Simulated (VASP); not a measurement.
# What PBE and r²SCAN cost for CoO

The system is a crystal of composition CoO. A relaxation of cell and atoms at the r²SCAN+U level (4 atoms, 12×12×6 k mesh) finished in 2.0 h in VASP, with 1 MPI rank on an AMD EPYC (Zen 5).

Starting cell: 4 atoms, space group P6_3mc, edges of 3.198, 3.198 and 5.229 Å, angles of 90°, 90° and 120°, 11.58 Å³ per atom. Relaxations of cell and atoms, computed with VASP 6.6.1. Further output: populations. Settings: spin-polarised.

| Method | Basis | k mesh | Relaxed volume (Å³/atom) | Gap (eV) | Wall time | Hardware | Notes |
| --- | --- | --- | --- | --- | --- | --- | --- |
| PBE+U | PAW (Co, O), 600 eV | 6×6×4 | 12.22 | 1.21 | 2.4 min | 1 MPI rank, Intel Xeon 6975P-C (Granite Rapids) | U = 3.32 eV on Co |
| r²SCAN+U | PAW (Co, O), 660 eV | 12×12×6 | 11.96 | 1.70 | 2.0 h | 1 MPI rank, AMD EPYC (Zen 5) | U = 3.32 eV on Co |

No cost ratio is given, since the runs differ in hardware and settings. The time of r²SCAN+U includes a first relaxation with PBE, which took 16 min.

Each step of the r²SCAN+U run was launched with `mpirun -np 1 vasp_std > vasp.out`.

Times are wall-clock times, each measured once on a host shared with other jobs, which makes it rough. Gaps are read on the k mesh, which can miss the band edges. The results hold for the settings shown, and need not be converged.
